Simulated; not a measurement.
# Timings for C3H7BO: r²SCAN, CCSD(T) and more

C3H7BO (SMILES BOC(=C)C) has 12 atoms, and is taken here as neutral and with spin multiplicity 1. A run at the CCSD(T)/def2-SVP level (105 basis functions) needed 9.3 s, on 2 threads of an Intel Xeon at 2.7 GHz.

Neighbour distances include: C–O 1.38 Å, B–O 1.35 Å, C–C 1.34 to 1.50 Å, C–H 1.09 to 1.10 Å. Single points, run with an electronic-structure code. Hardware for each run: 2 threads of an Intel Xeon at 2.7 GHz.

| Method | Basis | Energy (hartree) | Correlation energy (hartree) | Wall time | Notes |
| --- | --- | --- | --- | --- | --- |
| MP2 | def2-TZVPP (253 functions) | −218.15611 | −0.83402 | 6.9 s | 5 frozen orbitals |
| CCSD(T) | def2-SVP (105 functions) | −217.82761 | −0.75330 | 9.3 s | 5 frozen orbitals |

No cost ratio is given, since the runs differ in settings.

Another geometry was used too. Neighbour distances include: C–O 1.37 Å, B–O 1.32 Å, C–C 1.32 to 1.50 Å, C–H 1.07 to 1.09 Å. Single point, computed with an electronic-structure code. Settings: def2-SVP (105 functions); no search from other starts. r²SCAN-D4 took 1.7 s on 2 threads of an Intel Xeon at 2.7 GHz. Result: energy −218.31108 hartree.

The CCSD(T)/def2-SVP run was launched with `dft run input.yaml --threads 2 --pin off --max-ram 4350MiB --events-out events.jsonl --progress --plain --runs-dir runs`.

Each time is the wall time of a single run on a shared host, where other jobs can slow it. The times of the program are those of a development build of December 2026. Unless noted, its times include a search for a lower state from other starts. Results belong to these settings; their convergence is not shown here.
